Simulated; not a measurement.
Si4S4 at 9 levels of theory: results, times and hardware

Si4S4 has 8 atoms, and is taken here as neutral and with spin multiplicity 1. A run at the CCSD(T)/def2-SVP level (144 basis functions) needed 7.5 s, on 4 threads of an Intel Xeon 6975P-C (Granite Rapids), building on an earlier run. Every run below took under a minute.

Neighbour distances: Si–S 2.37 Å. Single points, run with an electronic-structure code. Settings: no search from other starts. Each one ran with 4 threads of an Intel Xeon 6975P-C (Granite Rapids).

Method        Basis                      Energy (hartree)  Correlation energy (hartree)  HOMO–LUMO gap (eV)  Wall time  Notes
PBE-D4        def2-TZVP (296 functions)  −2749.79387       –                             2.44                3.5 s      started from an earlier run
r²SCAN-D4     def2-TZVP (296 functions)  −2750.79445       –                             2.72                7.5 s      started from an earlier run; also forces
HF            STO-3G (72 functions)      −2715.22736       –                             11.72               0.30 s
CAM-B3LYP-D4  def2-TZVP (296 functions)  −2751.05012       –                             6.17                8.0 s      started from an earlier run
PBE0-D4       def2-TZVP (296 functions)  −2749.99885       –                             4.06                9.0 s      started from an earlier run
PBE-QIDH      def2-TZVP (296 functions)  −2749.26424       –                             –                   10 s       40 frozen orbitals; started from an earlier run
MP2           def2-TZVP (296 functions)  −2747.16142       −1.11129                      –                   7.5 s      40 frozen orbitals; started from an earlier run
RPA@PBE       def2-TZVP (296 functions)  −2747.77245       −1.84265                      –                   7.0 s      40 frozen orbitals; started from an earlier run
CCSD(T)       def2-SVP (144 functions)   −2746.04713       −0.95439                      –                   7.5 s      40 frozen orbitals; started from an earlier run

No ratio to PBE-D4/def2-TZVP is drawn for the higher levels, because of different settings or a start from an earlier run.

The CCSD(T)/def2-SVP run was launched with:
    dft run in.yaml --threads 4 --pin off --events-out ev --progress --plain --max-ram 4787MiB

Times are wall-clock times, each measured once on a shared host, where other jobs can slow it. The times of the program are those of a development build of December 2026. Results belong to these settings; their convergence is not shown here.
